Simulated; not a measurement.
# The cost of calculations on CH2BO2

CH2BO2 (SMILES [BH2-]=O.[C-]#[O+]) has 6 atoms, and is taken here with a charge of −1 and with spin multiplicity 1. A run at the r²SCAN-D4/def2-SVPD level (102 basis functions) needed 3.6 s, on 1 thread of an Intel Xeon at 2.5 GHz (Skylake/Cascade Lake). Every run below took under ten seconds.

Neighbour distances: C–O 1.19 Å, B–O 1.25 Å, B–H 1.21 to 1.37 Å. No bond of normal length joins CO and BH2O, which come within 1.54 Å. Single points, computed with an electronic-structure code. Each one ran with 1 thread of an Intel Xeon at 2.5 GHz (Skylake/Cascade Lake).

| Method | Basis | Energy (hartree) | Wall time | Notes |
| --- | --- | --- | --- | --- |
| r²SCAN-D4 | def2-SVPD (102 functions) | −214.36515 | 3.6 s | no search from other starts |
| HF | STO-3G (22 functions) | −210.43098 | 0.27 s |  |

No ratio is drawn from the two times, since the runs differ in settings.

The r²SCAN-D4/def2-SVPD run was launched with `dft run input.yaml --threads 1 --pin off --max-ram 2610MiB --events-out events.jsonl --progress --plain --runs-dir runs`.

Times are wall-clock times, each measured once on a shared host, where other jobs can slow it. The times of the program are those of a development build of December 2026. Unless noted, its times include a search for a lower state from other starts. The results hold for the settings shown, and need not be converged.
